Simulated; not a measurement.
# How long does HSE06 take for K3BrCl2?

The system is a crystal of composition K3BrCl2. A run at the HSE06 level (6 atoms, 6×6×2 k mesh) finished in 94 s, on 4 threads of an Arm Neoverse V1. Every run below took under five minutes.

Cell: 6 atoms, space group P-3m1, edges of 4.523, 4.523 and 11.087 Å, angles of 90°, 90° and 120°, 32.74 Å³ per atom. Single points with forces, stress and bands on a path, computed with an electronic-structure code. Settings: a 6×6×2 k mesh; no spin polarisation.

| Method | Basis | Gap (eV) | Pressure (GPa) | Largest force (eV/Å) | Wall time | Hardware | Notes |
| --- | --- | --- | --- | --- | --- | --- | --- |
| LDA | PAW, 420 eV | 4.19 | −1.9 | 0.007 | 1.7 s | 4 threads, Arm Neoverse V1 |  |
| PBE | PAW, 420 eV | 4.61 | 0.7 | 0.003 | 2.5 s | 2 threads, Arm Neoverse V2 |  |
| r²SCAN | PAW, 500 eV | 5.23 | 0.0 | 0.002 | 4.6 s | 4 threads, Arm Neoverse V1 | also fields on a grid |
| HSE06 | PAW, 420 eV | 5.79 | 0.4 | 0.005 | 94 s | 4 threads, Arm Neoverse V1 | also fields on a grid |
| PBE0 | PAW, 420 eV | 6.52 | 0.4 | 0.004 | 94 s | 4 threads, Arm Neoverse V1 |  |

At the same numerical settings on the same kind of machine, PBE0 took about 54 times as long as LDA. No ratio to LDA is drawn for r²SCAN or HSE06, since the runs differ in settings. From PBE to HSE06 the gap goes from 4.61 to 5.79 eV.

Starting cell: 6 atoms, space group P-3m1, edges of 4.586, 4.586 and 11.251 Å, angles of 90°, 90° and 120°, 34.15 Å³ per atom. Relaxations of cell and atoms, computed with an electronic-structure code. Settings: a 6×6×2 k mesh; no spin polarisation. Each run used 4 threads of an Arm Neoverse V1.

| Method | Basis | Relaxed volume (Å³/atom) | Gap (eV) | Wall time |
| --- | --- | --- | --- | --- |
| LDA | PAW, 420 eV | 29.41 | 4.52 | 7.8 s |
| r²SCAN | PAW, 500 eV | 32.74 | 5.23 | 18 s |

No ratio is drawn from the two times, since the runs differ in settings.

The HSE06 run was launched with `dft run input.yaml --threads 4 --pin off --max-ram 5529MiB --backend cpu --events-out ev --progress --plain --runs-dir out`.

Each time is the wall time of a single run on a host shared with other jobs, which makes it rough. The times of the program are those of a development build of December 2026. Gaps are read on the k mesh, which can miss the band edges. The results hold for the settings shown, and need not be converged.
